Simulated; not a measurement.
# Timings for CH7NSi2: LDA, CCSD(T) and more

CH7NSi2 (SMILES NC1[SiH2][SiH2]1) has 11 atoms, and is taken here as neutral and with spin multiplicity 1. A run at the CCSD(T)/def2-TZVPP level (244 basis functions) took 9.4 min, on 2 threads of an Arm Neoverse V1.

Neighbour distances include: Si–Si 2.25 Å, Si–C 1.91 Å, C–N 1.45 Å, Si–H 1.48 Å. Single points, run with an electronic-structure code. Hardware for each run: 2 threads of an Arm Neoverse V1.

| Method | Basis | Energy (hartree) | Correlation energy (hartree) | HOMO–LUMO gap (eV) | Dipole (D) | Wall time | Notes |
| --- | --- | --- | --- | --- | --- | --- | --- |
| LDA | def2-TZVPP (244 functions) | −672.88208 | – | 4.02 | – | 2.1 s |  |
| BLYP-D4 | def2-TZVPP (244 functions) | −676.01486 | – | 4.12 | – | 3.5 s |  |
| B97M-V | def2-TZVPP (244 functions) | −675.89506 | – | 4.57 | – | 13 s |  |
| r²SCAN-D4 | def2-TZVPP (244 functions) | −675.94216 | – | 4.64 | 1.48 | 8.5 s | also forces |
| HSE06-D4 | def2-TZVPP (244 functions) | −675.68117 | – | 5.31 | – | 5.5 s |  |
| LC-ωPBE | def2-TZVPP (244 functions) | −675.80845 | – | 10.65 | – | 4.7 s |  |
| PBE0-D4 | def2-TZVPP (244 functions) | −675.70052 | – | 6.07 | – | 4.9 s |  |
| PBE-QIDH | def2-TZVPP (244 functions) | −675.50545 | – | – | – | 11 s | 12 frozen orbitals |
| MP2 | def2-QZVPP (464 functions) | −674.94436 | −0.67549 | – | – | 57 s | 12 frozen orbitals |
| RPA@PBE | def2-TZVPP (244 functions) | −675.29957 | −1.10577 | – | – | 12 s | 12 frozen orbitals |
| CCSD(T) | def2-TZVPP (244 functions) | −674.95654 | −0.70992 | – | – | 9.4 min | 12 frozen orbitals |

At the same numerical settings on the same kind of machine, PBE-QIDH/def2-TZVPP took about 5.0 times as long as LDA/def2-TZVPP, RPA@PBE/def2-TZVPP about 5.7 times and CCSD(T)/def2-TZVPP about 270 times. No ratio to LDA/def2-TZVPP is drawn for r²SCAN-D4/def2-TZVPP or MP2/def2-QZVPP, since the runs differ in settings.

The CCSD(T)/def2-TZVPP run was launched with `dft run in.yaml --threads 2 --pin off --events-out ev --progress --plain --max-ram 4352MiB`.

Times are wall-clock times, each measured once on a shared host, where other jobs can slow it. The times of the program are those of a development build of December 2026. Unless noted, its times include a search for a lower state from other starts. Results belong to these settings; their convergence is not shown here.
